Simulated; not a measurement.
# GeSiH4OCl2: results and run times by method

GeSiH4OCl2 (SMILES O[SiH2][GeH]([Cl])[Cl]) has 9 atoms, and is taken here as neutral and with spin multiplicity 1. A run at the r²SCAN-D4/def2-SVP level (120 basis functions) finished in 2.4 s, on 2 threads of an Intel Xeon Platinum 8259CL (Cascade Lake).

Neighbour distances include: Ge–Cl 2.14 to 2.16 Å, Ge–Si 2.39 Å, Si–O 1.61 Å, Ge–H 1.55 Å. Single points, run with an electronic-structure code. Each one ran with 2 threads of an Intel Xeon Platinum 8259CL (Cascade Lake).

| Method | Basis | Energy (hartree) | HOMO–LUMO gap (eV) | Wall time | Notes |
| --- | --- | --- | --- | --- | --- |
| r²SCAN-D4 | def2-SVP (120 functions) | −3363.82411 | 5.42 | 2.4 s | no search from other starts |
| HF | STO-3G (54 functions) | −3322.83368 | – | 0.54 s |  |

No ratio is drawn from the two times, since the runs differ in settings.

The r²SCAN-D4/def2-SVP run was launched with `dft run input.yaml --threads 2 --pin off --max-ram 4350MiB --events-out events.jsonl --progress --plain --runs-dir runs`.

Times are wall-clock times, each measured once on a host shared with other jobs, which makes it rough. The program was a development build of December 2026, and later builds may differ in speed. Unless noted, its times include a search for a lower state from other starts. The results hold for the settings shown, and need not be converged.
